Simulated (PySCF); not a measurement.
# The cost of calculations on C2H3N2P

C2H3N2P (SMILES c1n[nH]cp1) has 8 atoms, and is taken here as neutral and with spin multiplicity 1. An NMR calculation at the B3LYP/pcSseg-2 level (229 basis functions) finished in 13 s in PySCF, on 1 thread of an Arm Neoverse V2. Every run below took under a minute.

Neighbour distances include: C–P 1.73 to 1.77 Å, N–N 1.32 Å, C–N 1.32 to 1.35 Å, N–H 1.01 Å. NMR calculations, computed with PySCF 2.14.0 (with in-house routines). Settings: pcSseg-2 (229 functions); density fitting. Hardware for each run: 1 thread of an Arm Neoverse V2.

| Method | Mean C shielding (ppm) | Mean H shielding (ppm) | HOMO–LUMO gap (eV) | Wall time |
| --- | --- | --- | --- | --- |
| B97-D | 18.0 | 22.14 | 4.53 | 20 s |
| PBE | 15.4 | 21.88 | 4.55 | 20 s |
| B3LYP | 8.1 | 22.03 | 5.96 | 13 s |
| PBE0 | 14.1 | 21.80 | 6.39 | 13 s |
| mPW1PW91 | 12.8 | 21.87 | 6.39 | 13 s |

At the same numerical settings on the same kind of machine, PBE0 took about 0.64 times as long as PBE. A ratio under one can come from fewer iterations or a quieter host.

Each time is the wall time of a single run on a shared host, where other jobs can slow it. The results hold for the settings shown, and need not be converged.
